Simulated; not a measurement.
# CH3NNaSi at 6 levels of theory: results, times and hardware

CH3NNaSi has 7 atoms, and is taken here with a charge of +1 and with spin multiplicity 1. A run at the CCSD(T)/def2-TZVPP level (178 basis functions) needed 68 s, on 2 threads of an Arm Neoverse V1.

Neighbour distances include: Si–N 1.54 Å, Si–C 1.74 Å, Na–C 2.46 Å, N–H 1.00 Å. Single points, run with an electronic-structure code. Settings: def2-TZVPP (178 functions). Each one ran with 2 threads of an Arm Neoverse V1.

| Method | Energy (hartree) | Correlation energy (hartree) | HOMO–LUMO gap (eV) | Wall time | Notes |
| --- | --- | --- | --- | --- | --- |
| PBE-D4 | −545.85581 | – | – | 3.2 s |  |
| r²SCAN-D4 | −546.12287 | – | – | 6.0 s |  |
| B3LYP-D4 | −546.27261 | – | – | 3.7 s |  |
| PBE0-D4 | −545.89536 | – | 5.19 | 4.0 s |  |
| ωB97M-V | −546.15872 | – | – | 12 s |  |
| CCSD(T) | −545.34144 | −0.70052 | – | 68 s | 8 frozen orbitals |

On like hardware and at like settings, r²SCAN-D4 took about 1.9 times as long as PBE-D4, ωB97M-V about 3.6 times and CCSD(T) about 21 times.

The CCSD(T) run was launched with `dft run in.yaml --threads 2 --pin off --events-out ev --progress --plain --max-ram 4352MiB`.

Each time is the wall time of a single run on a shared host, where other jobs can slow it. The times of the program are those of a development build of December 2026. Unless noted, its times include a search for a lower state from other starts. Results belong to these settings; their convergence is not shown here.
